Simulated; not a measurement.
# The cost of calculations on C2H2FIO2

C2H2FIO2 (SMILES FC1(I)OCO1) has 8 atoms, and is taken here as neutral and with spin multiplicity 3, which need not be its ground state. A run at the PBE0-DH/def2-TZVPD level (271 basis functions) took 15 s, on 4 threads of an Arm Neoverse V1. Every run below took under a minute.

Neighbour distances: C–I 2.17 Å, C–F 1.33 Å, C–O 1.38 to 1.42 Å, C–H 1.09 Å. Single point, run with an electronic-structure code. Settings: def2-TZVPD (271 functions); unrestricted; no search from other starts; core potential. PBE0-DH (9 frozen orbitals) took 15 s on 4 threads of an Arm Neoverse V1. Result: energy −624.98184 hartree.

Another geometry was used too. Neighbour distances include: C–I 2.25 Å, C–F 1.45 Å, C–O 1.11 to 1.49 Å, C–C 1.85 Å. The geometry need not be a minimum. Single point, run with an electronic-structure code. Settings: def2-SVP (106 functions); unrestricted; core potential. ωB97 took 18 s on 4 threads of an Arm Neoverse V1. Result: energy −624.84332 hartree.

The PBE0-DH/def2-TZVPD run was launched with `dft run in.yaml --threads 4 --pin off --events-out ev --progress --plain --max-ram 10444MiB`.

Each time is the wall time of a single run on a host shared with other jobs, which makes it rough. The program was a development build of December 2026, and later builds may differ in speed. Unless noted, its times include a search for a lower state from other starts. The results hold for the settings shown, and need not be converged.
